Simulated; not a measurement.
# C2H6O2Si: results and run times by method

C2H6O2Si has 11 atoms, and is taken here with a charge of +1 and with spin multiplicity 2. A run at the PBE0-D4/def2-TZVP level (197 basis functions) took 4.1 s, on 4 threads of an Arm Neoverse V2, building on an earlier run. Every run below took under ten seconds.

Neighbour distances include: Si–O 1.72 Å, C–O 1.21 to 1.35 Å, C–C 1.50 Å, Si–H 1.49 Å. Single points, computed with an electronic-structure code. Settings: def2-TZVP (197 functions); unrestricted; no search from other starts; started from an earlier run. Hardware for each run: 4 threads of an Arm Neoverse V2.

| Method | Energy (hartree) | Wall time |
| --- | --- | --- |
| PBE-D4 | −519.13028 | 6.0 s |
| r²SCAN-D4 | −519.39154 | 7.0 s |
| PBE0-D4 | −519.15678 | 4.1 s |

No ratio to PBE-D4 is drawn for r²SCAN-D4 or PBE0-D4, because of a start from an earlier run.

The PBE0-D4 run was launched with `dft run in.yaml --threads 4 --pin off --events-out ev --progress --plain --max-ram 3916MiB`.

Times are wall-clock times, each measured once on a host shared with other jobs, which makes it rough. The times of the program are those of a development build of December 2026. The results hold for the settings shown, and need not be converged.
